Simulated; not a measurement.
Timings for C2H8SiSn: HF and r²SCAN

C2H8SiSn (SMILES CC[SiH]=[SnH2]) has 12 atoms, and is taken here as neutral and with spin multiplicity 1. A run at the r²SCAN-D4/def2-SVP level (112 basis functions) needed 2.3 s, on 2 threads of an Arm Neoverse V2. Every run below took under ten seconds.

Neighbour distances include: Sn–Si 2.55 Å, Si–C 1.92 Å, C–C 1.53 Å, Sn–H 1.79 to 1.83 Å. Single points, computed with an electronic-structure code. Each one ran with 2 threads of an Arm Neoverse V2.

Method     Basis                     Energy (hartree)  Wall time  Notes
r²SCAN-D4  def2-SVP (112 functions)  −584.59364        2.3 s      no search from other starts; core potential
HF         STO-3G (54 functions)     −6328.26577       0.44 s

No cost ratio is given, since the runs differ in settings.

The r²SCAN-D4/def2-SVP run was launched with:
    dft run input.yaml --threads 2 --pin off --max-ram 4350MiB --events-out events.jsonl --progress --plain --runs-dir runs

Each time is the wall time of a single run on a host shared with other jobs, which makes it rough. The program was a development build of December 2026, and later builds may differ in speed. Unless noted, its times include a search for a lower state from other starts. The results hold for the settings shown, and need not be converged.
